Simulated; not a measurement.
C8H16 at 8 levels of theory: results, times and hardware

C8H16 has 24 atoms, and is taken here with a charge of +1 and with spin multiplicity 2. A run at the CCSD(T)/def2-TZVPP level (472 basis functions) took 6.8 min, on one NVIDIA H100 GPU and 4 threads of an AMD EPYC 7R13 (Zen 3). Every run below took under ten minutes.

Neighbour distances: C–C 1.52 to 1.53 Å, C–H 1.09 to 1.10 Å. Single points, computed with an electronic-structure code. Settings: unrestricted. Each run used one NVIDIA H100 GPU and 4 threads of an AMD EPYC 7R13 (Zen 3).

Method     Basis                       Energy (hartree)  Correlation energy (hartree)  Wall time  Notes
PBE-D4     def2-TZVPP (472 functions)  −313.83720        –                             13 s
r²SCAN-D4  def2-TZVPP (472 functions)  −314.07213        –                             17 s
B3LYP-D4   def2-TZVPP (472 functions)  −314.29756        –                             26 s
PBE0-D4    def2-TZVPP (472 functions)  −313.88356        –                             12 s
ωB97M-V    def2-TZVPP (472 functions)  −314.06582        –                             23 s
B2PLYP     def2-TZVPP (472 functions)  −313.94179        –                             24 s       8 frozen orbitals
MP2        def2-QZVPP (936 functions)  −313.48645        −1.45746                      97 s       8 frozen orbitals
CCSD(T)    def2-TZVPP (472 functions)  −313.54157        −1.52718                      6.8 min    8 frozen orbitals

No ratio to PBE-D4/def2-TZVPP is drawn for the higher levels, because of different settings or searches for a lower state. The T1 diagnostic reaches 0.059, so coupled cluster is less dependable here than usual.

The CCSD(T)/def2-TZVPP run was launched with:
    dft run in.yaml --threads 4 --pin off --events-out ev --progress --plain --max-ram 66560MiB --backend cuda --devices 0, --max-vram 37GiB

Times are wall-clock times, each measured once on a host shared with other jobs, which makes it rough. Other jobs may have used the GPU too. The times of the program are those of a development build of December 2026. Unless noted, its times include a search for a lower state from other starts. Results belong to these settings; their convergence is not shown here.
